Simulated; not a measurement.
# Timings for CH7Al2N: HF and r²SCAN

CH7Al2N (SMILES [AlH2][NH+]1[CH2][AlH2-]1) has 11 atoms, and is taken here as neutral and with spin multiplicity 1. A run at the r²SCAN-D4/def2-SVP level (99 basis functions) needed 1.8 s, on 2 threads of an Arm Neoverse V2. Every run below took under ten seconds.

Neighbour distances include: Al–N 1.83 to 2.00 Å, Al–C 1.99 Å, C–N 1.57 Å, Al–H 1.54 to 1.55 Å. Single points, computed with an electronic-structure code. Each run used 2 threads of an Arm Neoverse V2.
- r²SCAN-D4 (def2-SVP, 99 functions; no search from other starts): 1.8 s; energy −581.56625 hartree
- HF (STO-3G, 35 functions): 0.12 s; energy −573.25332 hartree

No ratio is drawn from the two times, since the runs differ in settings.

The r²SCAN-D4/def2-SVP run was launched with `dft run input.yaml --threads 2 --pin off --max-ram 4350MiB --events-out events.jsonl --progress --plain --runs-dir runs`.

Each time is the wall time of a single run on a host shared with other jobs, which makes it rough. The times of the program are those of a development build of December 2026. Unless noted, its times include a search for a lower state from other starts. The results hold for the settings shown, and need not be converged.
